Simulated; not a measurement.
# Cd32O31F: results and run times by method

The system is a supercell of composition Cd32O31F with a charge of +1 per cell. A run at the HSE06 level (64 atoms, 1×1×1 shifted k mesh) finished in 28 s, on one NVIDIA GB300 GPU and 8 threads of an Arm Neoverse V2. Every run below took under a minute.

Cell: 64 atoms, edges of 9.381 Å, angles of 90°, 12.90 Å³ per atom. Single point with forces, populations and analysis of states, run with an electronic-structure code. Settings: plane waves to 420 eV with PAW; a 1×1×1 shifted k mesh; no spin polarisation; symmetry off. HSE06 took 28 s on one NVIDIA GB300 GPU and 8 threads of an Arm Neoverse V2. Result: gap 2.33 eV, largest force 0.085 eV/Å.

Starting cell: 64 atoms, edges of 9.381 Å, angles of 90°, 12.90 Å³ per atom. Its atoms' positions may differ from those above. Relaxation of the atoms, computed with an electronic-structure code. Further output: populations. Settings: plane waves to 420 eV with PAW; a 1×1×1 shifted k mesh; no spin polarisation; symmetry off. PBEsol took 4.5 s on one NVIDIA GB300 GPU and 8 threads of an Arm Neoverse V2. Result: gap 1.01 eV.

The HSE06 run was launched with `dft run in.yaml --threads 8 --pin off --max-ram 118750MiB --runs-dir r --events-out ev --progress --plain --backend cuda --devices 0,`.

Each time is the wall time of a single run on a shared host, where other jobs can slow it. Other jobs may have used the GPU too. The program was a development build of December 2026, and later builds may differ in speed. Gaps lie between the cell's highest filled and lowest empty level on the k mesh. Results belong to these settings; their convergence is not shown here.
